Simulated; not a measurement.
# How long does CCSD(T) take for AlBH4S?

AlBH4S has 7 atoms, and is taken here as neutral and with spin multiplicity 1. A run at the CCSD(T)/def2-TZVPP level (171 basis functions) took 19 s, on 2 threads of an Arm Neoverse V1. Every run below took under a minute.

Neighbour distances include: Al–S 2.24 Å, B–S 1.74 Å, Al–B 2.35 Å, Al–H 1.58 Å. Single points, computed with an electronic-structure code. Settings: def2-TZVPP (171 functions). Each run used 2 threads of an Arm Neoverse V1.

| Method | Energy (hartree) | Correlation energy (hartree) | HOMO–LUMO gap (eV) | Wall time | Notes |
| --- | --- | --- | --- | --- | --- |
| PBE-D4 | −667.58270 | – | – | 1.7 s |  |
| r²SCAN-D4 | −667.86713 | – | – | 4.1 s |  |
| B3LYP-D4 | −667.99631 | – | – | 2.5 s |  |
| PBE0-D4 | −667.64879 | – | 6.17 | 2.3 s |  |
| ωB97M-V | −667.87629 | – | – | 8.0 s |  |
| CCSD(T) | −666.95592 | −0.42914 | – | 19 s | 11 frozen orbitals |

At the same numerical settings on the same kind of machine, r²SCAN-D4 took about 2.4 times as long as PBE-D4, ωB97M-V about 4.7 times and CCSD(T) about 11 times.

The CCSD(T) run was launched with `dft run in.yaml --threads 2 --pin off --events-out ev --progress --plain --max-ram 4352MiB`.

Each time is the wall time of a single run on a host shared with other jobs, which makes it rough. The times of the program are those of a development build of December 2026. Unless noted, its times include a search for a lower state from other starts. Results belong to these settings; their convergence is not shown here.
